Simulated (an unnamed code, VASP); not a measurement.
How long does HSE06 take for In4Al8N12?

The system is an interface cell of composition In4Al8N12. A run at the HSE06 level (24 atoms, 3×4×1 k mesh) needed 41 min in VASP, with 4 MPI ranks on an Intel Xeon Platinum 8488C (Sapphire Rapids).

Cell: 24 atoms, edges of 4.984, 3.114 and 17.661 Å, angles of 90°. Single points with forces and stress, computed with VASP 6.6.1. Settings: plane waves to 520 eV with PAW (Al, In_d, N); no spin polarisation.

Method  k mesh  Gap (eV)  Largest force (eV/Å)  Wall time  Hardware                                                  Notes
PBEsol  4×6×1   0.83      0.037                 5.9 min    1 MPI rank, Intel Xeon
HSE06   3×4×1   1.96      0.053                 41 min     4 MPI ranks, Intel Xeon Platinum 8488C (Sapphire Rapids)  PRECFOCK = Fast; also fields on a grid

No ratio is drawn from the two times, since the runs differ in hardware and settings. The time of HSE06 includes a first step with PBE, which took 74 s.

Another structure of this composition: 24 atoms, edges of 3.537, 3.537 and 26.156 Å, angles of 90°, 90° and 120°. Single point with forces, populations and analysis of states, computed with the unnamed code. Settings: plane waves to 420 eV with PAW; a 4×4×1 k mesh; noncollinear spin. HSE06+SOC result: gap 1.81 eV, largest force 0.210 eV/Å.

Each step of the HSE06 run was launched with:
    mpirun -np 4 vasp_std > vasp.out

Each time is the wall time of a single run on a shared host, where other jobs can slow it. Gaps lie between the cell's highest filled and lowest empty level on the k mesh. The results hold for the settings shown, and need not be converged.
